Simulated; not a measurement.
# CuIn31O48 at 2 levels of theory: results, times and hardware

The system is a supercell of composition CuIn31O48 with a charge of +1 per cell. A run at the HSE06 level (80 atoms, 1×1×1 shifted k mesh) finished in 96 s, on one NVIDIA H100 GPU and 4 threads of an AMD EPYC 7R13 (Zen 3). Every run below took under five minutes.

Cell: 80 atoms, edges of 10.161 Å, angles of 90°, 13.12 Å³ per atom. Single point with forces, populations and analysis of states, computed with an electronic-structure code. Settings: plane waves to 420 eV with PAW; a 1×1×1 shifted k mesh; spin-polarised; symmetry off. HSE06 took 96 s on one NVIDIA H100 GPU and 4 threads of an AMD EPYC 7R13 (Zen 3). Result: gap 1.37 eV, largest force 0.230 eV/Å, net moment 1.00 μB.

Starting cell: 80 atoms, edges of 10.161 Å, angles of 90°, 13.12 Å³ per atom. Its atoms' positions may differ from those above. Relaxation of the atoms, computed with an electronic-structure code. Further output: populations. Settings: plane waves to 420 eV with PAW; a 1×1×1 shifted k mesh; spin-polarised; symmetry off. PBEsol took 15 s on one NVIDIA H100 GPU and 4 threads of an AMD EPYC 7R13 (Zen 3). Result: gap 0.43 eV, net moment 1.00 μB.

The HSE06 run was launched with `dft run in.yaml --threads 4 --pin off --max-ram 42750MiB --runs-dir r --events-out ev --progress --plain --backend cuda --devices 0, --max-vram 37GiB`.

Times are wall-clock times, each measured once on a shared host, where other jobs can slow it. Other jobs may have used the GPU too. The program was a development build of December 2026, and later builds may differ in speed. With spin, its times can include a search for a lower state. Gaps lie between the cell's highest filled and lowest empty level on the k mesh. The results hold for the settings shown, and need not be converged.
